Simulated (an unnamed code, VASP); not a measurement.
# B9N9H2O at 2 levels of theory: results, times and hardware

The system is a slab of composition B9N9H2O. A relaxation of the atoms at the r²SCAN-D3(BJ) level (21 atoms, 2×2×1 k mesh) took 5.7 min in the unnamed code, on 2 threads of an AMD EPYC 9R45 (Zen 5).

Starting cell: 21 atoms, edges of 7.530, 7.530 and 13.000 Å, angles of 90°, 90° and 120°. Relaxation of the atoms, run with the unnamed code. Settings: plane waves to 500 eV with PAW; a 2×2×1 k mesh; no spin polarisation. r²SCAN-D3(BJ) took 5.7 min on 2 threads of an AMD EPYC 9R45 (Zen 5). Result: gap 5.16 eV.

Another structure of this composition, at the start: 21 atoms, edges of 7.530, 7.530 and 11.000 Å, angles of 90°, 90° and 120°. Relaxation of the atoms, run with VASP 6.6.1. Settings: plane waves to 520 eV with PAW (B, H, N, O); a 2×2×1 k mesh; no spin polarisation; PBE-D3(BJ). Result: gap 4.49 eV.

The r²SCAN-D3(BJ) run was launched with `dft run input.yaml --threads 2 --pin off --max-ram 5120MiB --backend cpu --events-out ev --progress --plain --runs-dir out`.

Times are wall-clock times, each measured once on a shared host, where other jobs can slow it. The times of the unnamed code are those of a development build of December 2026. Gaps lie between the cell's highest filled and lowest empty level on the k mesh. The results hold for the settings shown, and need not be converged.
